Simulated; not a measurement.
# The cost of calculations on AlGeSiH4

AlGeSiH4 (SMILES [SiH3][Al][GeH]) has 7 atoms, and is taken here as neutral and with spin multiplicity 2. A run at the r²SCAN-D4/def2-SVP level (88 basis functions) finished in 3.6 s, on 2 threads of an Arm Neoverse V2. Every run below took under ten seconds.

Neighbour distances: Al–Ge 2.36 Å, Al–Si 2.45 Å, Ge–H 1.69 Å, Si–H 1.48 to 1.51 Å. Single points, run with an electronic-structure code. Settings: unrestricted. Hardware for each run: 2 threads of an Arm Neoverse V2.

| Method | Basis | Energy (hartree) | Wall time | Notes |
| --- | --- | --- | --- | --- |
| r²SCAN-D4 | def2-SVP (88 functions) | −2610.77101 | 3.6 s | no search from other starts |
| HF | STO-3G (40 functions) | −2578.56120 | 0.44 s |  |

No ratio is drawn from the two times, since the runs differ in settings.

The r²SCAN-D4/def2-SVP run was launched with `dft run input.yaml --threads 2 --pin off --max-ram 4350MiB --events-out events.jsonl --progress --plain --runs-dir runs`.

Each time is the wall time of a single run on a host shared with other jobs, which makes it rough. The program was a development build of December 2026, and later builds may differ in speed. Unless noted, its times include a search for a lower state from other starts. The results hold for the settings shown, and need not be converged.
